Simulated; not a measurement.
# The cost of calculations on CaZn16Sn15P32

The system is a supercell of composition CaZn16Sn15P32 with a charge of −1 per cell. A run at the HSE06 level (64 atoms, 1×1×1 shifted k mesh) needed 53 s, on one NVIDIA GB200 GPU and 8 threads of an Arm Neoverse V2. Every run below took under a minute.

Cell: 64 atoms, edges of 11.244, 11.244 and 11.281 Å, angles of 90°, 22.28 Å³ per atom. Single point with forces, populations and analysis of states, computed with an electronic-structure code. Settings: plane waves to 420 eV with PAW; a 1×1×1 shifted k mesh; spin-polarised; symmetry off. HSE06 took 53 s on one NVIDIA GB200 GPU and 8 threads of an Arm Neoverse V2. Result: largest force 0.410 eV/Å.

At one k point in this cell, the results of HSE06 may be off.

Starting cell: 64 atoms, edges of 11.244, 11.244 and 11.281 Å, angles of 90°, 22.28 Å³ per atom. Its atoms' positions may differ from those above. Relaxation of the atoms, computed with an electronic-structure code. Further output: populations. Settings: plane waves to 420 eV with PAW; a 1×1×1 shifted k mesh; spin-polarised; symmetry off. PBEsol took 11 s on one NVIDIA GB200 GPU and 8 threads of an Arm Neoverse V2. Result: gap 0.14 eV, net moment 1.00 μB.

The HSE06 run was launched with `dft run in.yaml --threads 8 --pin off --max-ram 118750MiB --runs-dir r --events-out ev --progress --plain --backend cuda --devices 0, --max-vram 170GiB`.

Each time is the wall time of a single run on a shared host, where other jobs can slow it. Other jobs may have used the GPU too. The times of the program are those of a development build of December 2026. With spin, its times can include a search for a lower state. Gaps lie between the cell's highest filled and lowest empty level on the k mesh. The results hold for the settings shown, and need not be converged.
